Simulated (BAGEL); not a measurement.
CHN3S: results and run times by method

CHN3S (SMILES c1nnsn1) has 6 atoms, and is taken here as neutral and with spin multiplicity 1. A run at the B3LYP/def2-SVPD level (115 basis functions) took 9.3 s in BAGEL, on 1 thread of an Arm Neoverse V1. Every run below took under ten seconds.

Neighbour distances: N–S 1.61 to 1.65 Å, N–N 1.27 Å, C–N 1.32 to 1.34 Å, C–H 1.07 Å. Single points, run with BAGEL 1.2.2. Settings: def2-SVPD (115 functions); density fitting with qzvpp-jkfit. Each one ran with 1 thread of an Arm Neoverse V1.

Method  Energy (hartree)  HOMO–LUMO gap (eV)  Dipole (D)  Wall time
HF      −598.97882        12.49               1.34        2.2 s
B3LYP   −600.84851        5.37                1.39        9.3 s
PBE0    −600.47336        5.86                1.38        9.3 s

No ratio to HF is drawn for B3LYP or PBE0, because of a very short run.

The B3LYP run was launched with:
    BAGEL_NUM_THREADS=1 BAGEL job.json > job.out

Each time is the wall time of a single run on a shared host, where other jobs can slow it. The results hold for the settings shown, and need not be converged.
